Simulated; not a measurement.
# C5H5BO2 at 3 levels of theory: results, times and hardware

C5H5BO2 (SMILES Bc1cccoc1=O) has 13 atoms, and is taken here as neutral and with spin multiplicity 1. A run at the CCSD(T)/def2-SVP level (137 basis functions) took 21 s, on 4 threads of an Arm Neoverse V2. Every run below took under a minute.

Neighbour distances include: C–O 1.19 to 1.44 Å, C–C 1.36 to 1.47 Å, B–C 1.54 Å, C–H 1.09 Å. Single points, run with an electronic-structure code. Hardware for each run: 4 threads of an Arm Neoverse V2.

| Method | Basis | Energy (hartree) | Correlation energy (hartree) | Wall time | Notes |
| --- | --- | --- | --- | --- | --- |
| MP2 | def2-TZVPP (318 functions) | −368.09917 | −1.32501 | 7.2 s | 8 frozen orbitals |
| CCSD(T) | def2-SVP (137 functions) | −367.51631 | −1.16271 | 21 s | 8 frozen orbitals |

No ratio is drawn from the two times, since the runs differ in settings.

Another geometry was used too. Neighbour distances include: C–O 1.20 to 1.40 Å, C–C 1.35 to 1.46 Å, B–C 1.55 Å, C–H 1.08 Å. Single point, computed with an electronic-structure code. Settings: def2-SVP (137 functions); no search from other starts. r²SCAN-D4 took 1.5 s on 4 threads of an Arm Neoverse V2. Result: energy −368.32895 hartree.

The CCSD(T)/def2-SVP run was launched with `dft run input.yaml --threads 4 --pin off --max-ram 7830MiB --events-out events.jsonl --progress --plain --runs-dir runs`.

Times are wall-clock times, each measured once on a host shared with other jobs, which makes it rough. The times of the program are those of a development build of December 2026. Unless noted, its times include a search for a lower state from other starts. Results belong to these settings; their convergence is not shown here.
